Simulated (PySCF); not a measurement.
C3H8BN at 2 levels of theory: results, times and hardware

C3H8BN (SMILES C#C[BH2-][NH2+]C) has 13 atoms, and is taken here as neutral and with spin multiplicity 1. An NMR calculation at the PBE0/pcSseg-1 level (125 basis functions) finished in 9.2 s in PySCF, on 1 thread of an Arm Neoverse V1. Every run below took under ten seconds.

Neighbour distances include: C–N 1.46 Å, C–C 1.20 Å, B–N 1.66 Å, B–C 1.55 Å. NMR calculations with field gradients, run with PySCF 2.14.0 (with in-house routines). Settings: density fitting. Each run used 1 thread of an Arm Neoverse V1.

Method     Basis                     Mean C shielding (ppm)  Mean H shielding (ppm)  HOMO–LUMO gap (eV)  Wall time
CAM-B3LYP  STO-3G (33 functions)     172.4                   30.95                   12.99               2.9 s
PBE0       pcSseg-1 (125 functions)  111.0                   29.18                   7.11                9.2 s

No ratio is drawn from the two times, since the runs differ in settings.

Times are wall-clock times, each measured once on a host shared with other jobs, which makes it rough. Results belong to these settings; their convergence is not shown here.
